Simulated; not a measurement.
# WPt3Sb4 at 2 levels of theory: results, times and hardware

The system is a crystal of composition WPt3Sb4. A relaxation of cell and atoms at the r²SCAN+rVV10 level (8 atoms, 8×8×8 k mesh) finished in 3.7 min, on 4 threads of an Arm Neoverse V1. Every run below took under five minutes.

Starting cell: 8 atoms, space group R-3m, edges of 15.437 Å, angles of 12.8°, 19.68 Å³ per atom. Relaxation of cell and atoms, run with an electronic-structure code. Further output: fields on a grid. Settings: plane waves to 500 eV with PAW; an 8×8×8 k mesh; no spin polarisation. r²SCAN+rVV10 took 3.7 min on 4 threads of an Arm Neoverse V1. Result: relaxed volume 20.15 Å³/atom, no gap.

Starting cell: 8 atoms, space group R-3m, edges of 13.686 Å, angles of 17.3°, 24.81 Å³ per atom. Relaxation of cell and atoms, computed with an electronic-structure code. Settings: plane waves to 420 eV with PAW; a 6×6×6 k mesh; no spin polarisation. PBEsol took 88 s on 4 threads of an Arm Neoverse V1. Result: relaxed volume 19.68 Å³/atom, no gap.

The r²SCAN+rVV10 run was launched with `dft run input.yaml --threads 4 --pin off --max-ram 4608MiB --backend cpu --events-out ev --progress --plain --runs-dir out`.

Each time is the wall time of a single run on a host shared with other jobs, which makes it rough. The times of the program are those of a development build of December 2026. Results belong to these settings; their convergence is not shown here.
